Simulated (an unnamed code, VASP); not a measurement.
Zn2GeSb2: results and run times by method

The system is a crystal of composition Zn2GeSb2. A relaxation of cell and atoms at the r²SCAN+rVV10 level (5 atoms, 10×10×10 k mesh) needed 1.8 min in the unnamed code, on 2 threads of an AMD EPYC 9R45 (Zen 5).

Starting cell: 5 atoms, space group I4/mmm, edges of 8.800 Å, angles of 157.3°, 157.3° and 32.4°, 20.35 Å³ per atom. Relaxation of cell and atoms, run with the unnamed code. Settings: plane waves to 500 eV with PAW; a 10×10×10 k mesh; no spin polarisation. r²SCAN+rVV10 took 1.8 min on 2 threads of an AMD EPYC 9R45 (Zen 5). Result: relaxed volume 20.80 Å³/atom, no gap.

The cell is the same as at the start above. Single point with forces and stress, computed with VASP 6.6.1. Settings: plane waves to 520 eV with PAW (Ge_d, Sb, Zn); an 8×8×8 k mesh; no spin polarisation; PBEsol. Result: no gap, pressure 0.1 GPa, largest force 0.024 eV/Å.

The r²SCAN+rVV10 run was launched with:
    dft run input.yaml --threads 2 --pin off --max-ram 2211MiB --backend cpu --events-out ev --progress --plain --runs-dir out

Times are wall-clock times, each measured once on a shared host, where other jobs can slow it. The unnamed code was a development build of December 2026, and later builds may differ in speed. Results belong to these settings; their convergence is not shown here.
